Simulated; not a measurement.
# C2H3LiMgSi: results and run times by method

C2H3LiMgSi has 8 atoms, and is taken here as neutral and with spin multiplicity 1. A run at the r²SCAN-D4/def2-SVP level (88 basis functions) needed 1.6 s, on 2 threads of an Intel Xeon Platinum 8259CL (Cascade Lake). Every run below took under ten seconds.

Neighbour distances include: Si–C 1.85 to 1.92 Å, Mg–C 2.05 Å, Li–Si 2.52 Å, Li–Mg 2.96 Å. Single points, computed with an electronic-structure code. Hardware for each run: 2 threads of an Intel Xeon Platinum 8259CL (Cascade Lake).

| Method | Basis | Energy (hartree) | Wall time | Notes |
| --- | --- | --- | --- | --- |
| r²SCAN-D4 | def2-SVP (88 functions) | −574.59519 | 1.6 s | no search from other starts |
| HF | STO-3G (36 functions) | −566.46807 | 0.23 s |  |

No cost ratio is given, since the runs differ in settings.

The r²SCAN-D4/def2-SVP run was launched with `dft run input.yaml --threads 2 --pin off --max-ram 4350MiB --events-out events.jsonl --progress --plain --runs-dir runs`.

Each time is the wall time of a single run on a shared host, where other jobs can slow it. The program was a development build of December 2026, and later builds may differ in speed. Unless noted, its times include a search for a lower state from other starts. Results belong to these settings; their convergence is not shown here.
